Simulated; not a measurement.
# Timings for C5H8OSi: HF and r²SCAN

C5H8OSi (SMILES OC1C=CC=C1[SiH3]) has 15 atoms, and is taken here as neutral and with spin multiplicity 1. A run at the r²SCAN-D4/def2-SVP level (142 basis functions) finished in 1.6 s, on 2 threads of an Intel Xeon 6975P-C (Granite Rapids).

Neighbour distances include: Si–C 1.87 Å, C–O 1.40 Å, C–C 1.34 to 1.51 Å, Si–H 1.46 to 1.47 Å. Single points, computed with an electronic-structure code. Hardware for each run: 2 threads of an Intel Xeon 6975P-C (Granite Rapids).
- r²SCAN-D4 (def2-SVP, 142 functions; no search from other starts): 1.6 s; energy −559.53456 hartree, HOMO–LUMO gap 3.57 eV
- HF (STO-3G, 47 functions): 0.22 s; energy −551.06584 hartree

No ratio is drawn from the two times, since the runs differ in settings.

The r²SCAN-D4/def2-SVP run was launched with `dft run input.yaml --threads 2 --pin off --max-ram 5220MiB --events-out events.jsonl --progress --plain --runs-dir runs`.

Each time is the wall time of a single run on a shared host, where other jobs can slow it. The program was a development build of December 2026, and later builds may differ in speed. Unless noted, its times include a search for a lower state from other starts. Results belong to these settings; their convergence is not shown here.
